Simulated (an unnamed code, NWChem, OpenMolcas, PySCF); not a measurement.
# CH2O2: results and run times by method

CH2O2 (SMILES O=CO) has 5 atoms, and is taken here as neutral and with spin multiplicity 3, which need not be its ground state. A run at the CCSD(T)/cc-pVTZ level (118 basis functions) needed 2.7 min in the unnamed code, on 1 thread of an Arm Neoverse V2.

Neighbour distances: C–O 1.19 to 1.34 Å, O–H 0.97 Å, C–H 1.10 Å. Single points, run with the unnamed code. Settings: unrestricted.

| Method | Basis | Energy (hartree) | Correlation energy (hartree) | Wall time | Hardware | Notes |
| --- | --- | --- | --- | --- | --- | --- |
| PBE | cc-pVTZ (118 functions) | −189.43633 | – | 12 s | 1 thread, Arm Neoverse V2 |  |
| SVWN5 | cc-pVTZ (118 functions) | −188.21390 | – | 6.9 s | 1 thread, Arm Neoverse V2 |  |
| r²SCAN | cc-pVTZ (118 functions) | −189.55027 | – | 20 s | 1 thread, Arm Neoverse V2 |  |
| HF | cc-pVTZ (118 functions) | −188.67766 | – | 7.2 s | 1 thread, Arm Neoverse V2 |  |
| B3LYP | cc-pVTZ (118 functions) | −189.64282 | – | 13 s | 1 thread, Arm Neoverse V2 |  |
| BHLYP | cc-pVTZ (118 functions) | −189.54775 | – | 15 s | 1 thread, Arm Neoverse V2 |  |
| PBE0 | cc-pVTZ (118 functions) | −189.43717 | – | 13 s | 1 thread, Arm Neoverse V2 |  |
| B2PLYP | cc-pVTZ (118 functions) | −189.50529 | – | 18 s | 1 thread, Arm Neoverse V2 | 3 frozen orbitals |
| MP2 | cc-pVTZ (118 functions) | −189.24675 | −0.56909 | 7.5 s | 1 thread, Arm Neoverse V2 | 3 frozen orbitals |
| RPA@PBE | cc-pVTZ (118 functions) | −189.56156 | −0.93361 | 25 s | 1 thread, Arm Neoverse V2 | 3 frozen orbitals |
| CCSD(T) | cc-pVTZ (118 functions) | −189.29242 | −0.61476 | 2.7 min | 1 thread, Arm Neoverse V2 | 3 frozen orbitals |
| CCSDT | STO-3G (17 functions) | −186.20624 | −0.11883 | 1.1 s | 1 thread, AMD EPYC 9R14 (Zen 4) | 3 frozen orbitals |
| CCSDT(Q) | STO-3G (17 functions) | −186.20629 | −0.11888 | 1.5 s | 1 thread, AMD EPYC 9R14 (Zen 4) | 3 frozen orbitals |
| CCSDTQ | STO-3G (17 functions) | −186.20629 | −0.11888 | 89 s | 1 thread, AMD EPYC 9R14 (Zen 4) | 3 frozen orbitals |
| full CI | STO-3G (17 functions) | −186.20627 | – | 16 s | 1 thread, AMD EPYC 9R14 (Zen 4) | 3 frozen orbitals |

No ratio to PBE/cc-pVTZ is drawn for the higher levels, because of different hardware or settings or searches for a lower state. MP2/cc-pVTZ gives 93 % of the correlation energy of CCSD(T)/cc-pVTZ.

The geometry is the same as above. Single points, computed with PySCF 2.14.0. Settings: cc-pVTZ (118 functions); unrestricted. Each run used 1 thread of an Arm Neoverse V2.

| Method | Energy (hartree) | Dipole (D) | Notes |
| --- | --- | --- | --- |
| PBE | −189.43633 | 0.81 |  |
| r²SCAN | −189.55026 | 0.74 |  |
| B3LYP | −189.64282 | 0.71 |  |
| B2PLYP | −189.50529 | – | 3 frozen orbitals |

The geometry is the same as above. Single points, computed with OpenMolcas 26.06. Settings: cc-pVTZ (118 functions); unrestricted. Each one ran with 1 thread of an Arm Neoverse V1.

| Method | Energy (hartree) | Dipole (D) |
| --- | --- | --- |
| PBE | −189.43633 | 0.81 |
| r²SCAN | −189.55026 | 0.74 |
| HF | −188.67766 | 0.73 |
| PBE0 | −189.43717 | 0.71 |

The geometry is the same as above. Single points, run with NWChem 7.3.0. Settings: cc-pVTZ (118 functions); unrestricted.

| Method | Energy (hartree) | Correlation energy (hartree) | Dipole (D) | Hardware | Notes |
| --- | --- | --- | --- | --- | --- |
| PBE | −189.43633 | – | 0.81 | 1 thread, AMD EPYC 7B13 (Zen 3) |  |
| r²SCAN | −189.55028 | – | 0.74 | 1 thread, AMD EPYC 7B13 (Zen 3) |  |
| HF | −188.67766 | – | 0.73 | 1 thread, Intel Xeon 6975P-C (Granite Rapids) |  |
| B3LYP | −189.64282 | – | 0.71 | 1 thread, AMD EPYC 7B13 (Zen 3) |  |
| MP2 | −189.24675 | −0.56909 | – | 1 thread, Intel Xeon 6975P-C (Granite Rapids) | 3 frozen orbitals |

The CCSD(T)/cc-pVTZ run was launched with `dft run job.yaml --threads 1 --pin off --max-ram 3480MiB --events-out events.jsonl --progress --plain --runs-dir runs`.

Times are wall-clock times, each measured once on a shared host, where other jobs can slow it. The unnamed code was a development build of December 2026, and later builds may differ in speed. Unless noted, its times include a search for a lower state from other starts. Results belong to these settings; their convergence is not shown here.
